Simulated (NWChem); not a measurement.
# Timings for C2H2NO2: HF and PBE0

C2H2NO2 (SMILES NC(=O)[C]=O) has 7 atoms, and is taken here as neutral and with spin multiplicity 2. A run at the PBE0/def2-SVP level (80 basis functions) needed 52 s in NWChem, on 1 thread of an Intel Xeon Platinum 8488C (Sapphire Rapids). Every run below took under a minute.

Neighbour distances: C–O 1.17 to 1.24 Å, C–N 1.37 Å, C–C 1.38 Å, N–H 1.00 to 1.01 Å. Single points with forces, run with NWChem 7.3.0. Settings: def2-SVP (80 functions); unrestricted. Hardware for each run: 1 thread of an Intel Xeon Platinum 8488C (Sapphire Rapids).

| Method | Energy (hartree) | Dipole (D) | Wall time |
| --- | --- | --- | --- |
| HF | −280.78723 | 4.45 | 18 s |
| PBE0 | −282.02827 | 4.06 | 52 s |

No cost ratio is given, since the runs differ in settings.

The PBE0 run was launched with `nwchem calc.nw > calc.out`.

Each time is the wall time of a single run on a host shared with other jobs, which makes it rough. The results hold for the settings shown, and need not be converged.
